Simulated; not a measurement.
# C3H9F2NSeZr at 11 levels of theory: results, times and hardware

C3H9F2NSeZr has 17 atoms, and is taken here as neutral and with spin multiplicity 1. A run at the CCSD(T)/def2-TZVPP level (416 basis functions) needed 31 s, on one NVIDIA H100 GPU and 4 threads of an AMD EPYC 7R13 (Zen 3). Every run below took under a minute.

Neighbour distances include: Zr–Se 2.59 Å, Zr–F 1.91 Å, Zr–N 2.00 Å, Zr–C 3.02 to 3.06 Å. Single points, computed with an electronic-structure code. Settings: core potential. Hardware for each run: one NVIDIA H100 GPU and 4 threads of an AMD EPYC 7R13 (Zen 3).

| Method | Basis | Energy (hartree) | Correlation energy (hartree) | HOMO–LUMO gap (eV) | Dipole (D) | Wall time | Notes |
| --- | --- | --- | --- | --- | --- | --- | --- |
| LDA | def2-TZVPP (416 functions) | −2816.82342 | – | 3.22 | – | 2.3 s |  |
| BLYP-D4 | def2-TZVPP (416 functions) | −2823.13976 | – | 3.26 | – | 2.3 s |  |
| B97M-V | def2-TZVPP (416 functions) | −2822.69143 | – | 3.76 | – | 3.7 s |  |
| r²SCAN-D4 | def2-TZVPP (416 functions) | −2823.03188 | – | 3.72 | 4.12 | 3.1 s | also forces |
| BHLYP-D4 | def2-TZVPP (416 functions) | −2822.92414 | – | 7.06 | – | 2.6 s |  |
| HSE06-D4 | def2-TZVPP (416 functions) | −2822.49295 | – | 4.45 | – | 3.0 s |  |
| PBE0-D4 | def2-TZVPP (416 functions) | −2822.51004 | – | 5.22 | – | 2.5 s |  |
| PBE-QIDH | def2-TZVPP (416 functions) | −2822.07703 | – | – | – | 3.5 s | 15 frozen orbitals |
| MP2 | def2-QZVPP (782 functions) | −2821.34262 | −2.32385 | – | – | 8.0 s | 15 frozen orbitals |
| RPA@PBE | def2-TZVPP (416 functions) | −2821.73578 | −2.90911 | – | – | 4.8 s | 15 frozen orbitals |
| CCSD(T) | def2-TZVPP (416 functions) | −2820.93277 | −1.98303 | – | – | 31 s | 15 frozen orbitals |

No ratio to LDA/def2-TZVPP is drawn for the higher levels, because of different settings or a GPU on a shared host.

The CCSD(T)/def2-TZVPP run was launched with `dft run in.yaml --threads 4 --pin off --events-out ev --progress --plain --max-ram 46080MiB --backend cuda --devices 0, --max-vram 37GiB`.

Each time is the wall time of a single run on a shared host, where other jobs can slow it. Other jobs may have used the GPU too. The program was a development build of December 2026, and later builds may differ in speed. Unless noted, its times include a search for a lower state from other starts. Results belong to these settings; their convergence is not shown here.
